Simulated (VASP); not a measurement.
# RuAl: results and run times by method

The system is a crystal of composition RuAl. A relaxation of cell and atoms at the r²SCAN level (2 atoms, 13×13×13 k mesh) finished in 5.2 min in VASP, with 1 MPI rank on an Intel Xeon 6975P-C (Granite Rapids). Every run below took under ten minutes.

Starting cell: 2 atoms, space group Fm-3m, edges of 3.586 Å, angles of 60°, 16.31 Å³ per atom. Relaxations of cell and atoms, run with VASP 6.6.1. Settings: plane waves to 600 eV with PAW (Al, Ru_pv); no spin polarisation.
- PBE (14×14×14 mesh): 4.0 min with 1 MPI rank on an Intel Xeon Platinum 8259CL (Cascade Lake); relaxed volume 15.49 Å³/atom, no gap
- PBEsol (14×14×14 mesh): 4.1 min with 1 MPI rank on an Intel Xeon Platinum 8259CL (Cascade Lake); relaxed volume 14.99 Å³/atom, no gap
- r²SCAN (13×13×13 mesh): 5.2 min with 1 MPI rank on an Intel Xeon 6975P-C (Granite Rapids); relaxed volume 15.05 Å³/atom, no gap

No ratio to PBE is drawn for r²SCAN, since the runs differ in hardware and settings. The time of r²SCAN includes a first step with PBE, which took 12 s.

Each step of the r²SCAN run was launched with `mpirun -np 1 vasp_std > vasp.out`.

Times are wall-clock times, each measured once on a host shared with other jobs, which makes it rough. The results hold for the settings shown, and need not be converged.
